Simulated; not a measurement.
Timings for Ga32As31Cl: r²SCAN and HSE06

The system is a supercell of composition Ga32As31Cl with a charge of +1 per cell. A run at the HSE06 level (64 atoms, 1×1×1 shifted k mesh) needed 2.5 min, on one NVIDIA H100 GPU and 4 threads of an AMD EPYC 7R13 (Zen 3). Every run below took under five minutes.

Cell: 64 atoms, edges of 11.320 Å, angles of 90°, 22.67 Å³ per atom. Single points with forces, populations and analysis of states, computed with an electronic-structure code. Settings: a 1×1×1 shifted k mesh; spin-polarised; symmetry off. Hardware for each run: one NVIDIA H100 GPU and 4 threads of an AMD EPYC 7R13 (Zen 3).

Method  Basis        Gap (eV)  Largest force (eV/Å)  Net moment (μB)  Wall time  Notes
r²SCAN  PAW, 500 eV  0.18      0.072                 1.00             20 s       also fields on a grid
HSE06   PAW, 420 eV  –         0.069                 –                2.5 min

No cost ratio is given, since the runs differ in settings. At one k point in this cell, the results of HSE06 may be off.

The HSE06 run was launched with:
    dft run in.yaml --threads 4 --pin off --max-ram 38950MiB --runs-dir r --events-out ev --progress --plain --backend cuda --devices 0, --max-vram 37GiB

Each time is the wall time of a single run on a host shared with other jobs, which makes it rough. Other jobs may have used the GPU too. The times of the program are those of a development build of December 2026. With spin, its times can include a search for a lower state. Gaps lie between the cell's highest filled and lowest empty level on the k mesh. Results belong to these settings; their convergence is not shown here.
